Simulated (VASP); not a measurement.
# What PBE and r²SCAN cost for AgSe

The system is a crystal of composition AgSe. A run at the r²SCAN level (2 atoms, 7×7×7 k mesh) finished in 24 s in VASP, with 1 MPI rank on an Intel Xeon 6975P-C (Granite Rapids). Every run below took under a minute.

Cell: 2 atoms, space group F-43m, edges of 3.995 Å, angles of 60°, 22.55 Å³ per atom. Single points, run with VASP 6.6.1. Settings: a 7×7×7 k mesh; no spin polarisation. Each run used 1 MPI rank on an Intel Xeon 6975P-C (Granite Rapids).

| Method | Basis | Gap (eV) | Pressure (GPa) | Wall time |
| --- | --- | --- | --- | --- |
| PBE | PAW (Ag, Se), 500 eV | none | 12.4 | 6.6 s |
| PBEsol | PAW (Ag, Se), 500 eV | none | 8.1 | 6.6 s |
| r²SCAN | PAW (Ag, Se), 550 eV | none | 10.6 | 24 s |

No ratio to PBE is drawn for r²SCAN, since the runs differ in settings. The time of r²SCAN includes a first step with PBE, which took 5.7 s.

Each step of the r²SCAN run was launched with `mpirun -np 1 vasp_std > vasp.out`.

Each time is the wall time of a single run on a shared host, where other jobs can slow it. Results belong to these settings; their convergence is not shown here.
